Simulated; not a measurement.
# The cost of calculations on C3H7FO2S

C3H7FO2S (SMILES CCS(=O)(=O)CF) has 14 atoms, and is taken here as neutral and with spin multiplicity 1. A run at the CCSD(T)/def2-SVP level (137 basis functions) needed 27 s, on 4 threads of an Arm Neoverse V1. Every run below took under a minute.

Neighbour distances include: S–O 1.48 Å, C–S 1.83 to 1.85 Å, C–F 1.37 Å, C–C 1.52 Å. Single points, computed with an electronic-structure code. Each one ran with 4 threads of an Arm Neoverse V1.

| Method | Basis | Energy (hartree) | Correlation energy (hartree) | Wall time | Notes |
| --- | --- | --- | --- | --- | --- |
| MP2 | def2-TZVPP (326 functions) | −765.92315 | −1.43872 | 7.8 s | 11 frozen orbitals |
| CCSD(T) | def2-SVP (137 functions) | −765.05856 | −1.21176 | 27 s | 11 frozen orbitals |

No cost ratio is given, since the runs differ in settings.

Another geometry was used too. Neighbour distances include: S–O 1.43 to 1.44 Å, C–S 1.82 to 1.86 Å, C–F 1.36 Å, C–C 1.51 Å. Single point, run with an electronic-structure code. Settings: def2-SVP (137 functions); no search from other starts. r²SCAN-D4 took 1.8 s on 4 threads of an Arm Neoverse V1. Result: energy −766.31671 hartree.

The CCSD(T)/def2-SVP run was launched with `dft run input.yaml --threads 4 --pin off --max-ram 7830MiB --events-out events.jsonl --progress --plain --runs-dir runs`.

Times are wall-clock times, each measured once on a shared host, where other jobs can slow it. The program was a development build of December 2026, and later builds may differ in speed. Unless noted, its times include a search for a lower state from other starts. Results belong to these settings; their convergence is not shown here.
